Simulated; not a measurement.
Zn7Te7 at 2 levels of theory: results, times and hardware

The system is a slab of composition Zn7Te7. A run at the r²SCAN level (14 atoms, 4×6×1 k mesh) finished in 58 s, on 4 threads of an Intel Xeon at 2.3 GHz. Every run below took under a minute.

Cell: 14 atoms, edges of 6.067, 4.290 and 29.252 Å, angles of 90°. Single points with forces, run with an electronic-structure code. Settings: no spin polarisation. Each one ran with 4 threads of an Intel Xeon at 2.3 GHz.

Method  Basis                         k mesh  Gap (eV)  Largest force (eV/Å)  Wall time
PBEsol  PAW (an earlier set), 420 eV  2×4×1   1.59      0.008                 16 s
r²SCAN  PAW (an earlier set), 500 eV  4×6×1   2.19      0.116                 58 s

No cost ratio is given, since the runs differ in settings.

The r²SCAN run was launched with:
    dft run input.yaml --threads 4 --pin off --max-ram 7168MiB --backend cpu --events-out ev --progress --plain --runs-dir out

Times are wall-clock times, each measured once on a host shared with other jobs, which makes it rough. The program was a development build of December 2026, and later builds may differ in speed. Gaps lie between the cell's highest filled and lowest empty level on the k mesh. Results belong to these settings; their convergence is not shown here.
